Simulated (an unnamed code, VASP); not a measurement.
Timings for Ni2P: PBE, r²SCAN and more

The system is a crystal of composition Ni2P. A run at the r²SCAN+U level (9 atoms, 7×7×10 k mesh) finished in 12 min in VASP, with 4 MPI ranks on an Intel Xeon Platinum 8375C (Ice Lake).

Starting cell: 9 atoms, space group P-62m, edges of 5.862, 5.862 and 3.372 Å, angles of 90°, 90° and 120°, 11.15 Å³ per atom. Relaxations of cell and atoms, computed with VASP 6.6.1. Settings: plane waves to 600 eV with PAW (Ni, P); a 9×9×11 k mesh; no spin polarisation.

Method  Relaxed volume (Å³/atom)  Gap (eV)  Wall time  Hardware
LDA     10.48                     none      16 min     4 MPI ranks, Intel Xeon Platinum 8259CL (Cascade Lake)
PBEsol  10.77                     none      9.9 min    4 MPI ranks, Intel Xeon Platinum 8559C (Emerald Rapids)

No ratio is drawn from the two times, since the runs differ in hardware.

The cell is the same as at the start above. Single point with forces and stress, run with the unnamed code. Settings: plane waves to 420 eV with PAW; a 6×6×6 k mesh; no spin polarisation; PBE. Result: no gap, pressure 0.9 GPa, largest force 0.054 eV/Å.

Another cell: 9 atoms, space group P-62m, edges of 5.939, 5.939 and 3.428 Å, angles of 90°, 90° and 120°, 11.64 Å³ per atom. Single point with forces, stress and fields on a grid, computed with VASP 6.6.1. Settings: plane waves to 660 eV with PAW (Ni, P); a 7×7×10 k mesh; no spin polarisation. r²SCAN+U (U = 3.3 eV on Ni) took 12 min with 4 MPI ranks on an Intel Xeon Platinum 8375C (Ice Lake). Result: no gap, pressure −17.9 GPa, largest force 0.083 eV/Å.

The time of r²SCAN+U includes a first step with PBE, which took 3.1 min.

Each step of the r²SCAN+U run was launched with:
    mpirun -np 4 vasp_std > vasp.out

Times are wall-clock times, each measured once on a host shared with other jobs, which makes it rough. The results hold for the settings shown, and need not be converged.
